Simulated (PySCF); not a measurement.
# C4H3F3GeO at 2 levels of theory: results, times and hardware

C4H3F3GeO (SMILES C#[C][GeH2][C](=O)C(F)(F)F) has 12 atoms, and is taken here as neutral and with spin multiplicity 1. An NMR calculation at the PBE0/pcSseg-1 level (192 basis functions) finished in 52 s in PySCF, on 1 thread of an Arm Neoverse N1. Every run below took under five minutes.

Neighbour distances include: Ge–C 1.89 to 2.02 Å, C–F 1.32 to 1.34 Å, C–O 1.20 Å, C–C 1.22 to 1.54 Å. NMR calculations, run with PySCF 2.14.0 (with in-house routines). Settings: pcSseg-1 (192 functions); density fitting. Hardware for each run: 1 thread of an Arm Neoverse N1.
- PBE0 (continuum solvent, chloroform; also field gradients): 52 s; mean C shielding 52.0 ppm, mean H shielding 26.98 ppm, HOMO–LUMO gap 5.66 eV
- ωB97X-D: 64 s; mean C shielding 53.3 ppm, mean H shielding 27.35 ppm, HOMO–LUMO gap 9.37 eV

No ratio is drawn from the two times, since the runs differ in settings.

Each time is the wall time of a single run on a shared host, where other jobs can slow it. Results belong to these settings; their convergence is not shown here.
